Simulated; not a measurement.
Timings for Li4Al2: PBE, CCSD(T) and more

Li4Al2 has 6 atoms, and is taken here as neutral and with spin multiplicity 1. A run at the CCSD(T)/def2-TZVPD level (154 basis functions) finished in 5.5 s, on 4 threads of an Intel Xeon 6975P-C (Granite Rapids), building on an earlier run.

Neighbour distances: Al–Al 2.48 Å, Li–Al 2.59 to 2.75 Å. Single points, computed with an electronic-structure code. Settings: no search from other starts; started from an earlier run. Each run used 4 threads of an Intel Xeon 6975P-C (Granite Rapids).

Method     Basis                       Energy (hartree)  Correlation energy (hartree)  HOMO–LUMO gap (eV)  Wall time  Notes
BLYP-D4    def2-TZVP (130 functions)   −514.94620        –                             0.95                0.60 s
PBE-D4     def2-TZVP (130 functions)   −514.60143        –                             0.92                0.65 s
r²SCAN-D4  def2-TZVP (130 functions)   −514.87592        –                             1.02                1.3 s
HF         def2-TZVP (130 functions)   −513.60439        –                             4.97                0.30 s
B3LYP-D4   def2-TZVP (130 functions)   −515.01336        –                             1.80                0.75 s
PBE0-D4    def2-TZVP (130 functions)   −514.65339        –                             2.00                0.70 s
ωB97M-V    def2-TZVP (130 functions)   −514.86867        –                             4.59                2.7 s
MP2        def2-TZVP (130 functions)   −513.94815        −0.34376                      –                   0.55 s     10 frozen orbitals
RPA@PBE    def2-TZVP (130 functions)   −514.23011        −0.65774                      –                   1.1 s      10 frozen orbitals
CCSD(T)    def2-TZVPD (154 functions)  −514.00552        −0.40020                      –                   5.5 s      10 frozen orbitals

No ratio to PBE-D4/def2-TZVP is drawn for the higher levels, because of different settings or a start from an earlier run.

The CCSD(T)/def2-TZVPD run was launched with:
    dft run in.yaml --threads 4 --pin off --events-out ev --progress --plain --max-ram 3916MiB

Times are wall-clock times, each measured once on a host shared with other jobs, which makes it rough. The program was a development build of December 2026, and later builds may differ in speed. Results belong to these settings; their convergence is not shown here.
